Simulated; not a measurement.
# What r²SCAN and CCSD(T) cost for CGeOS

CGeOS (SMILES O=[C]=[Ge]=[S]) has 4 atoms, and is taken here as neutral and with spin multiplicity 3, which need not be its ground state. A run at the CCSD(T)/def2-TZVPP level (152 basis functions) needed 92 s, on 1 thread of an Intel Xeon Platinum 8488C (Sapphire Rapids).

Neighbour distances: Ge–S 2.23 Å, Ge–C 1.95 Å, C–O 1.15 Å. Single points, computed with an electronic-structure code. Settings: unrestricted. Each run used 1 thread of an Intel Xeon Platinum 8488C (Sapphire Rapids).
- PBE0 (def2-TZVPD, 177 functions; also forces): 18 s; energy −2588.01068 hartree, dipole 1.16 D
- CCSD(T) (def2-TZVPP, 152 functions; 16 frozen orbitals): 92 s; energy −2586.44724 hartree, correlation energy −0.78773 hartree

No ratio is drawn from the two times, since the runs differ in settings.

Another geometry was used too. Neighbour distances: Ge–S 2.24 Å, Ge–C 1.90 Å, C–O 1.16 Å. Single point, computed with an electronic-structure code. Settings: def2-SVP (78 functions); unrestricted; no search from other starts. r²SCAN-D4 took 2.5 s on 1 thread of an Intel Xeon Platinum 8488C (Sapphire Rapids). Result: energy −2587.91823 hartree.

The CCSD(T)/def2-TZVPP run was launched with `dft run input.yaml --threads 1 --pin off --max-ram 2610MiB --events-out events.jsonl --progress --plain --runs-dir runs`.

Times are wall-clock times, each measured once on a host shared with other jobs, which makes it rough. The program was a development build of December 2026, and later builds may differ in speed. Unless noted, its times include a search for a lower state from other starts. The results hold for the settings shown, and need not be converged.
